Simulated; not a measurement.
The cost of calculations on Cu2F4

Cu2F4 has 6 atoms, and is taken here as neutral and with spin multiplicity 1. A run at the MP2/def2-TZVP level (214 basis functions) took 15 s, on 4 threads of an Arm Neoverse V1, building on an earlier run. Every run below took under a minute.

Neighbour distances: Cu–Cu 3.00 Å, Cu–F 1.74 to 1.93 Å. Single points, run with an electronic-structure code. Settings: no search from other starts. Each run used 4 threads of an Arm Neoverse V1.

Method        Basis                      Energy (hartree)  Correlation energy (hartree)  HOMO–LUMO gap (eV)  Wall time  Notes
PBE-D4        def2-TZVP (214 functions)  −3679.79603       –                             0.13                2.6 s      started from an earlier run
r²SCAN-D4     def2-TZVP (214 functions)  −3680.46787       –                             0.18                5.5 s      started from an earlier run
HF            STO-3G (56 functions)      −3632.72099       –                             5.58                0.65 s
CAM-B3LYP-D4  def2-TZVP (214 functions)  −3680.71037       –                             3.32                6.5 s      started from an earlier run
PBE0-D4       def2-TZVP (214 functions)  −3679.72354       –                             1.44                4.9 s      started from an earlier run
ωB97X-V       def2-TZVP (214 functions)  −3680.10679       –                             4.92                16 s       started from an earlier run
MP2           def2-TZVP (214 functions)  −3677.83669       −2.20119                      –                   15 s       22 frozen orbitals; started from an earlier run

No ratio to PBE-D4/def2-TZVP is drawn for the higher levels, because of a start from an earlier run.

The MP2/def2-TZVP run was launched with:
    dft run in.yaml --threads 4 --pin off --events-out ev --progress --plain --max-ram 4787MiB

Times are wall-clock times, each measured once on a shared host, where other jobs can slow it. The times of the program are those of a development build of December 2026. The results hold for the settings shown, and need not be converged.
